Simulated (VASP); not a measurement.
# Cs2ZnBiCl6 at 2 levels of theory: results, times and hardware

The system is a crystal of composition Cs2ZnBiCl6. A run at the r²SCAN+SOC level (10 atoms, 4×4×4 k mesh) needed 55 min in VASP, with 1 MPI rank on an Intel Xeon (Emerald Rapids).

Cell: 10 atoms, space group Fm-3m, edges of 7.691 Å, angles of 60°, 32.17 Å³ per atom. Single point with forces, stress and populations, computed with VASP 6.6.1. Settings: plane waves to 550 eV with PAW (Bi_d, Cl, Cs_sv, Zn); a 4×4×4 k mesh; noncollinear spin. r²SCAN+SOC took 55 min with 1 MPI rank on an Intel Xeon (Emerald Rapids). Result: pressure −0.2 GPa, largest force 0.788 eV/Å.

The forces show that the atoms are well away from equilibrium. The time of r²SCAN+SOC includes a first step with PBE, which took 13 min.

Another cell: 10 atoms, space group Fm-3m, edges of 7.587 Å, angles of 60°, 30.89 Å³ per atom. Single point with forces, stress and fields on a grid, run with VASP 6.6.1. Settings: plane waves to 500 eV with PAW (Bi_d, Cl, Cs_sv, Zn); a 6×6×6 k mesh; no spin polarisation. PBE took 4.3 min with 1 MPI rank on an AMD EPYC (Zen 5). Result: no gap, pressure 2.0 GPa, largest force 0.766 eV/Å.

The forces show that the atoms are well away from equilibrium.

Each step of the r²SCAN+SOC run was launched with `mpirun -np 1 vasp_ncl > vasp.out`.

Each time is the wall time of a single run on a host shared with other jobs, which makes it rough. Results belong to these settings; their convergence is not shown here.
